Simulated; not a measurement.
# Timings for Si2NH6F: PBE, CCSD(T) and more

Si2NH6F has 10 atoms, and is taken here with a charge of +1 and with spin multiplicity 2. A run at the CCSD(T)/def2-TZVPP level (230 basis functions) finished in 5.5 s, on one NVIDIA H100 GPU and 2 threads of an AMD EPYC 7R13 (Zen 3).

Neighbour distances: Si–F 1.60 Å, Si–N 1.71 to 1.73 Å, Si–H 1.48 to 1.49 Å, N–H 1.01 Å. Single points, run with an electronic-structure code. Settings: unrestricted.

| Method | Basis | Energy (hartree) | Correlation energy (hartree) | Wall time | Hardware | Notes |
| --- | --- | --- | --- | --- | --- | --- |
| PBE-D4 | def2-TZVPP (230 functions) | −736.55265 | – | 14 s | 2 threads, AMD EPYC 7R13 (Zen 3) |  |
| r²SCAN-D4 | def2-TZVPP (230 functions) | −736.89625 | – | 18 s | 2 threads, AMD EPYC 7R13 (Zen 3) |  |
| B3LYP-D4 | def2-TZVPP (230 functions) | −737.07649 | – | 14 s | 2 threads, AMD EPYC 7R13 (Zen 3) |  |
| PBE0-D4 | def2-TZVPP (230 functions) | −736.61102 | – | 10 s | 2 threads, AMD EPYC 7R13 (Zen 3) |  |
| ωB97M-V | def2-TZVPP (230 functions) | −736.91163 | – | 31 s | 2 threads, AMD EPYC 7R13 (Zen 3) |  |
| B2PLYP | def2-TZVPP (230 functions) | −736.67456 | – | 21 s | 2 threads, AMD EPYC 7R13 (Zen 3) | 12 frozen orbitals |
| MP2 | def2-QZVPP (434 functions) | −735.86653 | −0.71225 | 7.0 s | 1 × NVIDIA H100 + 2 threads, AMD EPYC 7R13 (Zen 3) | 12 frozen orbitals |
| CCSD(T) | def2-TZVPP (230 functions) | −735.86052 | −0.73320 | 5.5 s | 1 × NVIDIA H100 + 2 threads, AMD EPYC 7R13 (Zen 3) | 12 frozen orbitals |

No ratio to PBE-D4/def2-TZVPP is drawn for the higher levels, because of different hardware or settings or searches for a lower state.

The CCSD(T)/def2-TZVPP run was launched with `dft run in.yaml --threads 2 --pin off --events-out ev --progress --plain --max-ram 20480MiB --backend cuda --devices 0, --max-vram 18GiB`.

Times are wall-clock times, each measured once on a shared host, where other jobs can slow it. Other jobs may have used the GPU too. The program was a development build of December 2026, and later builds may differ in speed. Unless noted, its times include a search for a lower state from other starts. Results belong to these settings; their convergence is not shown here.
